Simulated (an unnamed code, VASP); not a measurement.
# The cost of calculations on Ge3Si5

The system is a periodic cell of composition Ge3Si5. A run at the HSE06 level (64 atoms, 1×1×1 k mesh) needed 9.2 min in the unnamed code, on 7 threads of an Arm Neoverse V2.

Cell: 64 atoms, space group P1, edges of 11.031 Å, angles of 90°, 20.97 Å³ per atom. Single point with forces, populations and analysis of states, run with the unnamed code. Settings: plane waves to 420 eV with PAW; a 1×1×1 k mesh; no spin polarisation. HSE06 took 9.2 min on 7 threads of an Arm Neoverse V2. Result: gap 1.12 eV, largest force 0.087 eV/Å.

The cell is the same as above. Single point with forces, stress and fields on a grid, run with VASP 6.6.1. Settings: plane waves to 520 eV with PAW (Ge_d, Si); a 1×1×1 shifted k mesh; no spin polarisation; symmetry off. PBEsol result: gap 0.94 eV, pressure 0.0 GPa, largest force 0.070 eV/Å.

The HSE06 run was launched with `dft run in.yaml --threads 7 --pin off --max-ram 26600MiB --runs-dir r --events-out ev --progress --plain`.

Each time is the wall time of a single run on a shared host, where other jobs can slow it. The times of the unnamed code are those of a development build of December 2026. Gaps are read on the k mesh, which can miss the band edges. Results belong to these settings; their convergence is not shown here.
